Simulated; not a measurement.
# CHISi: results and run times by method

CHISi has 4 atoms, and is taken here as neutral and with spin multiplicity 1. A run at the CCSD(T)/def2-TZVPP level (137 basis functions) finished in 21 s, on 2 threads of an Arm Neoverse V2.

Neighbour distances: C–I 1.96 Å, Si–C 1.65 Å, I–H 1.67 Å. Single points, run with an electronic-structure code. Settings: def2-TZVPP (137 functions); core potential. Each run used 2 threads of an Arm Neoverse V2.

| Method | Energy (hartree) | Correlation energy (hartree) | HOMO–LUMO gap (eV) | Wall time | Notes |
| --- | --- | --- | --- | --- | --- |
| PBE-D4 | −625.54201 | – | – | 1.1 s |  |
| r²SCAN-D4 | −625.80395 | – | – | 2.6 s |  |
| B3LYP-D4 | −625.85947 | – | – | 1.6 s |  |
| PBE0-D4 | −625.58198 | – | 3.84 | 1.7 s |  |
| ωB97M-V | −625.68229 | – | – | 6.0 s |  |
| CCSD(T) | −624.63572 | −0.78855 | – | 21 s | 10 frozen orbitals |

At the same numerical settings on the same kind of machine, r²SCAN-D4 took about 2.3 times as long as PBE-D4, ωB97M-V about 5.2 times and CCSD(T) about 18 times.

The CCSD(T) run was launched with `dft run in.yaml --threads 2 --pin off --events-out ev --progress --plain --max-ram 4352MiB`.

Times are wall-clock times, each measured once on a host shared with other jobs, which makes it rough. The program was a development build of December 2026, and later builds may differ in speed. Unless noted, its times include a search for a lower state from other starts. The results hold for the settings shown, and need not be converged.
